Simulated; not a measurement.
# Timings for SnNH4: PBE, CCSD(T) and more

SnNH4 has 6 atoms, and is taken here as neutral and with spin multiplicity 2. A run at the CCSD(T)/def2-TZVPP level (137 basis functions) needed 73 s, on 2 threads of an Arm Neoverse V2. Every run below took under five minutes.

Neighbour distances: Sn–N 2.42 Å, Sn–H 1.79 Å, N–H 1.01 Å. Single points, run with an electronic-structure code. Settings: def2-TZVPP (137 functions); unrestricted; core potential. Hardware for each run: 2 threads of an Arm Neoverse V2.
- PBE-D4: 2.4 s; energy −271.39380 hartree
- r²SCAN-D4: 4.8 s; energy −271.51426 hartree
- B3LYP-D4: 2.9 s; energy −271.55347 hartree
- PBE0-D4: 2.9 s; energy −271.40727 hartree
- ωB97M-V: 12 s; energy −271.38409 hartree
- CCSD(T) (5 frozen orbitals): 73 s; energy −270.71186 hartree, correlation energy −0.56376 hartree

No ratio to PBE-D4 is drawn for the higher levels, because of different settings or searches for a lower state.

The CCSD(T) run was launched with `dft run in.yaml --threads 2 --pin off --events-out ev --progress --plain --max-ram 4352MiB`.

Times are wall-clock times, each measured once on a host shared with other jobs, which makes it rough. The times of the program are those of a development build of December 2026. Unless noted, its times include a search for a lower state from other starts. Results belong to these settings; their convergence is not shown here.
